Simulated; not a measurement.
What PBE and CCSD(T) cost for BSiH4SO

BSiH4SO has 8 atoms, and is taken here with a charge of +1 and with spin multiplicity 1. A run at the CCSD(T)/def2-TZVPP level (202 basis functions) needed 49 s, on 2 threads of an Arm Neoverse V2.

Neighbour distances include: Si–S 2.20 Å, S–O 1.68 Å, Si–O 1.69 Å, B–Si 2.02 Å. Single points, computed with an electronic-structure code. Settings: def2-TZVPP (202 functions). Hardware for each run: 2 threads of an Arm Neoverse V2.

Method     Energy (hartree)  Correlation energy (hartree)  HOMO–LUMO gap (eV)  Wall time  Notes
PBE-D4     −789.45948        –                             –                   2.0 s
r²SCAN-D4  −789.78829        –                             –                   4.2 s
B3LYP-D4   −789.94949        –                             –                   2.5 s
PBE0-D4    −789.52120        –                             5.98                2.6 s
ωB97M-V    −789.81492        –                             –                   8.5 s
CCSD(T)    −788.77692        −0.67868                      –                   49 s       12 frozen orbitals

At the same numerical settings on the same kind of machine, r²SCAN-D4 took about 2.1 times as long as PBE-D4, ωB97M-V about 4.3 times and CCSD(T) about 25 times.

The CCSD(T) run was launched with:
    dft run in.yaml --threads 2 --pin off --events-out ev --progress --plain --max-ram 4352MiB

Times are wall-clock times, each measured once on a shared host, where other jobs can slow it. The times of the program are those of a development build of December 2026. Unless noted, its times include a search for a lower state from other starts. Results belong to these settings; their convergence is not shown here.
